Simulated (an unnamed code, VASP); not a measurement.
What PBE and B3LYP cost for Rb

The system is a crystal of composition Rb. A run at the B3LYP-D4 level (1 atom, 4×4×4 k mesh) finished in 22 s in the unnamed code, on 1 thread of an Intel Xeon 6975P-C (Granite Rapids).

Cell: 1 atom, space group Im-3m, edges of 4.854 Å, angles of 109.5°, 88.04 Å³ per atom. Single points with forces and stress, computed with the unnamed code.

Method           Basis                               k mesh  Gap (eV)  Pressure (GPa)  Net moment (μB)  Wall time  Hardware                                       Notes
PBE              all-electron LAPW                   7×7×7   none      0.1             –                1.5 s      1 thread, Arm Neoverse V2                      no spin polarisation; also bands on a path
RPBE             all-electron LAPW                   7×7×7   none      0.4             –                1.5 s      1 thread, Arm Neoverse V2                      no spin polarisation; also bands on a path
r²SCAN           PAW, 500 eV                         7×7×7   none      0.2             –                2.0 s      2 threads, Arm Neoverse V1                     no spin polarisation
B3LYP-D4         PAW, 420 eV                         4×4×4   none      0.0             0.41             22 s       1 thread, Intel Xeon 6975P-C (Granite Rapids)  spin-polarised; also DOS and fields on a grid
PBE0-D3(BJ)-ATM  norm-conserving potentials, 626 eV  4×4×4   none      0.0             0.41             30 s       1 thread, AMD EPYC 9R45 (Zen 5)                spin-polarised; also fields on a grid

No ratio to PBE is drawn for r²SCAN, B3LYP-D4 or PBE0-D3(BJ)-ATM, since the runs differ in hardware and settings.

The starting cell is the same as above. Relaxations of cell and atoms, computed with VASP 6.6.1. Settings: plane waves to 600 eV with PAW (Rb_sv); a 10×10×10 k mesh; no spin polarisation. Each run used 1 MPI rank on an Intel Xeon Platinum 8259CL (Cascade Lake).

Method        Relaxed volume (Å³/atom)  Gap (eV)
PBE           91.23                     none
r²SCAN+rVV10  92.13                     none

The cell relaxes to 92.13 Å³ per atom with r²SCAN+rVV10, against 91.23 with PBE.

The B3LYP-D4 run was launched with:
    dft run input.yaml --threads 1 --pin off --max-ram 2560MiB --backend cpu --events-out ev --progress --plain --runs-dir out

Times are wall-clock times, each measured once on a shared host, where other jobs can slow it. The times of the unnamed code are those of a development build of December 2026. With spin, its times can include a search for a lower state. Results belong to these settings; their convergence is not shown here.
